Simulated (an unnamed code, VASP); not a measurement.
# Timings for K2YCPO7: PBE and r²SCAN

The system is a periodic cell of composition K2YCPO7. A run at the r²SCAN level (24 atoms, 4×3×3 k mesh) needed 4.3 min in the unnamed code, on 1 thread of an Arm Neoverse N1.

Cell: 24 atoms, space group P2_1/m, edges of 5.839, 7.156 and 10.027 Å, angles of 90°, 91.7° and 90°, 17.45 Å³ per atom. Single points with forces, stress, populations and field gradients, run with the unnamed code. Settings: a 4×3×3 k mesh; no spin polarisation. Each run used 1 thread of an Arm Neoverse N1.
- PBE (plane waves to 420 eV with PAW; also fields on a grid): 2.4 min; gap 4.46 eV, pressure −0.4 GPa, largest force 0.424 eV/Å
- r²SCAN (plane waves to 500 eV with PAW): 4.3 min; gap 4.99 eV, pressure −3.2 GPa, largest force 1.046 eV/Å

No cost ratio is given, since the runs differ in settings.

The cell is the same as above. Single point with forces, stress and field gradients, computed with VASP 6.6.1. Settings: plane waves to 580 eV with PAW (C, K_sv, O, P, Y_sv); a 4×3×3 k mesh; no spin polarisation. r²SCAN result: gap 4.99 eV, pressure −3.2 GPa, largest force 0.657 eV/Å.

The forces show that the atoms are well away from equilibrium.

The r²SCAN (unnamed code) run was launched with `dft run input.yaml --threads 1 --pin off --max-ram 2560MiB --backend cpu --events-out ev --progress --plain --runs-dir out`.

Times are wall-clock times, each measured once on a host shared with other jobs, which makes it rough. The unnamed code was a development build of December 2026, and later builds may differ in speed. Gaps are read on the k mesh, which can miss the band edges. Results belong to these settings; their convergence is not shown here.
